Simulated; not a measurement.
What PBE and PBE0 cost for CH6AlNO2Si

CH6AlNO2Si (SMILES N[SiH2][C](=O)[AlH][OH]) has 12 atoms, and is taken here as neutral and with spin multiplicity 1. A geometry optimisation at the PBE0/STO-3G level (44 basis functions) took 2.4 min, on 1 thread of an AMD EPYC 7R43 (Zen 3).

Neighbour distances at the start include: Si–N 1.82 Å, Al–O 1.85 Å, Si–C 1.87 Å, Al–C 1.93 Å. Geometry optimisation, run with an electronic-structure code. Settings: STO-3G (44 functions). PBE0 took 2.4 min on 1 thread of an AMD EPYC 7R43 (Zen 3). Result: energy −768.86943 hartree, dipole 4.52 D.

Neighbour distances at the start include: Si–N 1.82 Å, Al–O 1.85 Å, Si–C 1.87 Å, Al–C 1.93 Å. Geometry optimisation, run with an electronic-structure code. Settings: def2-SVP (122 functions). PBE-D4 took 55 s on 4 threads of an Arm Neoverse V2. Result: energy −777.99822 hartree, dipole 3.07 D.

The PBE0/STO-3G run was launched with:
    dft run input.yaml --threads 1 --pin off --max-ram 2048MiB --backend cpu --events-out ev --progress --plain --runs-dir out

Each time is the wall time of a single run on a shared host, where other jobs can slow it. The program was a development build of December 2026, and later builds may differ in speed. Unless noted, its times include a search for a lower state from other starts. Results belong to these settings; their convergence is not shown here.
